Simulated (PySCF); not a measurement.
# The cost of calculations on C6H8O4

C6H8O4 (SMILES CC1OC(=O)C(C)OC1=O) has 18 atoms, and is taken here as neutral and with spin multiplicity 1. An NMR calculation at the PBE0/pcSseg-1 level (210 basis functions) took 58 s in PySCF, on 1 thread of an AMD EPYC 7R43 (Zen 3).

Neighbour distances: C–O 1.20 to 1.43 Å, C–C 1.51 to 1.52 Å, C–H 1.10 to 1.11 Å. NMR calculations, run with PySCF 2.14.0 (with in-house routines). Settings: pcSseg-1 (210 functions); density fitting. Hardware for each run: 1 thread of an AMD EPYC 7R43 (Zen 3).

| Method | Mean C shielding (ppm) | Mean H shielding (ppm) | HOMO–LUMO gap (eV) | Wall time | Notes |
| --- | --- | --- | --- | --- | --- |
| PBE0 | 96.4 | 28.80 | 7.84 | 58 s | continuum solvent, chloroform |
| ωB97X-D | 97.1 | 29.07 | 11.49 | 60 s |  |

No cost ratio is given, since the runs differ in settings.

Each time is the wall time of a single run on a shared host, where other jobs can slow it. The results hold for the settings shown, and need not be converged.
